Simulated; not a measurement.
# C6H18OZr2: results and run times by method

C6H18OZr2 has 27 atoms, and is taken here as neutral and with spin multiplicity 1. A run at the RPA@PBE/def2-SVP level (250 basis functions) needed 18 s, on 4 threads of an Arm Neoverse V2, building on an earlier run. Every run below took under a minute.

Neighbour distances: Zr–Zr 3.90 Å, Zr–O 1.95 Å, Zr–C 2.22 to 2.23 Å, C–H 1.10 to 1.11 Å. Single points, computed with an electronic-structure code. Settings: no search from other starts. Each run used 4 threads of an Arm Neoverse V2.

| Method | Basis | Energy (hartree) | Correlation energy (hartree) | HOMO–LUMO gap (eV) | Wall time | Notes |
| --- | --- | --- | --- | --- | --- | --- |
| PBE-D4 | def2-SVP (250 functions) | −408.29063 | – | 4.02 | 5.5 s | core potential; started from an earlier run |
| r²SCAN-D4 | def2-TZVP (405 functions) | −408.92456 | – | 4.55 | 18 s | core potential; started from an earlier run |
| HF | STO-3G (107 functions) | −7315.48164 | – | 14.16 | 1.7 s |  |
| PBE0-D4 | def2-SVP (250 functions) | −408.28879 | – | 6.32 | 9.0 s | core potential; started from an earlier run |
| PBE-QIDH | def2-TZVP (405 functions) | −408.43743 | – | – | 33 s | 7 frozen orbitals; core potential; started from an earlier run |
| MP2 | def2-SVP (250 functions) | −407.05662 | −1.57506 | – | 8.5 s | 7 frozen orbitals; core potential; started from an earlier run |
| RPA@PBE | def2-SVP (250 functions) | −407.93872 | −2.56648 | – | 18 s | 7 frozen orbitals; core potential; started from an earlier run |

No ratio to PBE-D4/def2-SVP is drawn for the higher levels, because of different settings or a start from an earlier run.

The RPA@PBE/def2-SVP run was launched with `dft run in.yaml --threads 4 --pin off --events-out ev --progress --plain --max-ram 6963MiB`.

Each time is the wall time of a single run on a host shared with other jobs, which makes it rough. The times of the program are those of a development build of December 2026. Results belong to these settings; their convergence is not shown here.
